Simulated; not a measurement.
RhBi: results and run times by method

The system is a crystal of composition RhBi. A run at the r²SCAN level (2 atoms, 10×10×10 k mesh) needed 7.7 s, on 2 threads of an Arm Neoverse V2. Every run below took under ten seconds.

Cell: 2 atoms, space group F-43m, edges of 4.317 Å, angles of 60°, 28.44 Å³ per atom. Single points with forces, stress and populations, computed with an electronic-structure code. Settings: a 10×10×10 k mesh; no spin polarisation. Hardware for each run: 2 threads of an Arm Neoverse V2.

Method  Basis        Gap (eV)  Pressure (GPa)  Wall time  Notes
LDA     PAW, 420 eV  none      −5.6            2.6 s
PBEsol  PAW, 420 eV  none      −3.5            2.6 s
r²SCAN  PAW, 500 eV  none      −2.2            7.7 s      also fields on a grid

No ratio to LDA is drawn for r²SCAN, since the runs differ in settings.

The r²SCAN run was launched with:
    dft run input.yaml --threads 2 --pin off --max-ram 2662MiB --backend cpu --events-out ev --progress --plain --runs-dir out

Each time is the wall time of a single run on a shared host, where other jobs can slow it. The program was a development build of December 2026, and later builds may differ in speed. The results hold for the settings shown, and need not be converged.
